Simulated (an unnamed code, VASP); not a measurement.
What r²SCAN cost for Al2Te3

The system is a crystal of composition Al2Te3. A relaxation of cell and atoms at the r²SCAN+rVV10 level (10 atoms, 4×4×4 k mesh) took 6.4 min in the unnamed code, on 4 threads of an Arm Neoverse V2.

Starting cell: 10 atoms, space group Cmc2_1, edges of 6.275, 6.275 and 6.817 Å, angles of 90°, 90° and 91.3°, 26.83 Å³ per atom. Relaxation of cell and atoms, computed with the unnamed code. Settings: plane waves to 500 eV with PAW; a 4×4×4 k mesh; no spin polarisation. r²SCAN+rVV10 took 6.4 min on 4 threads of an Arm Neoverse V2. Result: relaxed volume 31.20 Å³/atom, no gap.

The cell is the same as at the start above. Single point with forces and stress, computed with VASP 6.6.1. Settings: plane waves to 500 eV with PAW (Al, Te); a 4×4×4 k mesh; no spin polarisation; PBEsol with 1 MPI rank on an Intel Xeon (Emerald Rapids). Result: no gap, pressure 0.1 GPa, largest force 0.029 eV/Å.

The r²SCAN+rVV10 run was launched with:
    dft run input.yaml --threads 4 --pin off --max-ram 4608MiB --backend cpu --events-out ev --progress --plain --runs-dir out

Each time is the wall time of a single run on a shared host, where other jobs can slow it. The unnamed code was a development build of December 2026, and later builds may differ in speed. The results hold for the settings shown, and need not be converged.
